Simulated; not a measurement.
How long does r²SCAN take for CHAlBF?

CHAlBF (SMILES B=[C][Al+][F]) has 5 atoms, and is taken here with a charge of +1 and with spin multiplicity 2. A run at the r²SCAN-D4/def2-SVP level (65 basis functions) finished in 3.9 s, on 1 thread of an Intel Xeon 6975P-C (Granite Rapids). Every run below took under ten seconds.

Neighbour distances: Al–F 1.62 Å, Al–C 1.88 Å, B–C 1.38 Å, B–H 1.15 Å. Single points, run with an electronic-structure code. Settings: unrestricted. Each one ran with 1 thread of an Intel Xeon 6975P-C (Granite Rapids).

Method     Basis                    Energy (hartree)  Wall time  Notes
r²SCAN-D4  def2-SVP (65 functions)  −405.16194        3.9 s      no search from other starts
HF         STO-3G (25 functions)    −399.15722        0.34 s

No cost ratio is given, since the runs differ in settings.

The r²SCAN-D4/def2-SVP run was launched with:
    dft run input.yaml --threads 1 --pin off --max-ram 2610MiB --events-out events.jsonl --progress --plain --runs-dir runs

Each time is the wall time of a single run on a shared host, where other jobs can slow it. The times of the program are those of a development build of December 2026. Unless noted, its times include a search for a lower state from other starts. Results belong to these settings; their convergence is not shown here.
